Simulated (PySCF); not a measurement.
C2H11ClGe3O3Si at 2 levels of theory: results, times and hardware

C2H11ClGe3O3Si (SMILES C[Si](C)(Cl)[GeH]1[O][GeH2][O][GeH2][O]1) has 21 atoms, and is taken here as neutral and with spin multiplicity 1. An NMR calculation at the PBE0/pcSseg-1 level (311 basis functions) took 5.5 min in PySCF, on 1 thread of an Intel Xeon at 2.5 GHz. Every run below took under ten minutes.

Neighbour distances include: Ge–Si 2.39 Å, Ge–O 1.72 to 1.80 Å, Si–Cl 2.02 Å, Si–C 1.91 Å. NMR calculations, run with PySCF 2.14.0 (with in-house routines). Settings: density fitting. Each run used 1 thread of an Intel Xeon at 2.5 GHz.

Method  Basis                     Mean C shielding (ppm)  Mean H shielding (ppm)  HOMO–LUMO gap (eV)  Wall time  Notes
BLYP    6-31G* (224 functions)    182.0                   29.14                   4.94                5.0 min
PBE0    pcSseg-1 (311 functions)  180.2                   28.59                   6.99                5.5 min    also field gradients

No ratio is drawn from the two times, since the runs differ in settings.

Each time is the wall time of a single run on a host shared with other jobs, which makes it rough. Results belong to these settings; their convergence is not shown here.
